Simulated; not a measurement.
# How long does r²SCAN take for BNH4Se?

BNH4Se (SMILES [H]B=N[H].[SeH2]) has 7 atoms, and is taken here as neutral and with spin multiplicity 1. A run at the r²SCAN-D4/def2-SVP level (80 basis functions) finished in 1.1 s, on 2 threads of an Arm Neoverse V1. Every run below took under ten seconds.

Neighbour distances: B–N 1.24 Å, Se–H 1.44 Å, N–H 0.99 Å, B–H 1.14 Å. No bond of normal length joins BNH2 and H2Se, which come within 2.12 Å. Single points, run with an electronic-structure code. Hardware for each run: 2 threads of an Arm Neoverse V1.

| Method | Basis | Energy (hartree) | Wall time | Notes |
| --- | --- | --- | --- | --- |
| r²SCAN-D4 | def2-SVP (80 functions) | −2483.13403 | 1.1 s | no search from other starts |
| HF | STO-3G (32 functions) | −2453.94315 | 0.12 s |  |

No cost ratio is given, since the runs differ in settings.

The r²SCAN-D4/def2-SVP run was launched with `dft run input.yaml --threads 2 --pin off --max-ram 4350MiB --events-out events.jsonl --progress --plain --runs-dir runs`.

Each time is the wall time of a single run on a shared host, where other jobs can slow it. The program was a development build of December 2026, and later builds may differ in speed. Unless noted, its times include a search for a lower state from other starts. The results hold for the settings shown, and need not be converged.
